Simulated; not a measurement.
# Timings for CH2AlSeSi: r²SCAN, CCSD(T) and more

CH2AlSeSi (SMILES [CH]1[AlH-]2[Se+]=[Si]12) has 6 atoms, and is taken here as neutral and with spin multiplicity 2. A run at the CCSD(T)/def2-SVP level (92 basis functions) needed 17 s, on 2 threads of an Arm Neoverse V2.

Neighbour distances include: Si–Se 2.33 Å, Al–Se 2.39 Å, Al–Si 2.60 Å, Si–C 1.74 Å. Single points, computed with an electronic-structure code. Settings: unrestricted. Each run used 2 threads of an Arm Neoverse V2.
- PBE0 (def2-TZVPD, 198 functions; also forces): 15 s; energy −2972.24048 hartree, dipole 1.04 D
- MP2 (def2-TZVPP, 191 functions; 20 frozen orbitals): 27 s; energy −2970.34205 hartree, correlation energy −0.59392 hartree
- CCSD(T) (def2-SVP, 92 functions; 20 frozen orbitals): 17 s; energy −2969.76168 hartree, correlation energy −0.54407 hartree

No ratio to PBE0/def2-TZVPD is drawn for MP2/def2-TZVPP or CCSD(T)/def2-SVP, since the runs differ in settings.

Another geometry was used too. Neighbour distances include: Si–Se 2.43 Å, Al–Se 2.33 Å, Al–Si 2.66 Å, Si–C 1.80 Å. Single point, run with an electronic-structure code. Settings: def2-SVP (92 functions); unrestricted; no search from other starts. r²SCAN-D4 took 3.6 s on 2 threads of an Arm Neoverse V2. Result: energy −2972.20170 hartree.

The CCSD(T)/def2-SVP run was launched with `dft run input.yaml --threads 2 --pin off --max-ram 4350MiB --events-out events.jsonl --progress --plain --runs-dir runs`.

Times are wall-clock times, each measured once on a host shared with other jobs, which makes it rough. The program was a development build of December 2026, and later builds may differ in speed. Unless noted, its times include a search for a lower state from other starts. The results hold for the settings shown, and need not be converged.
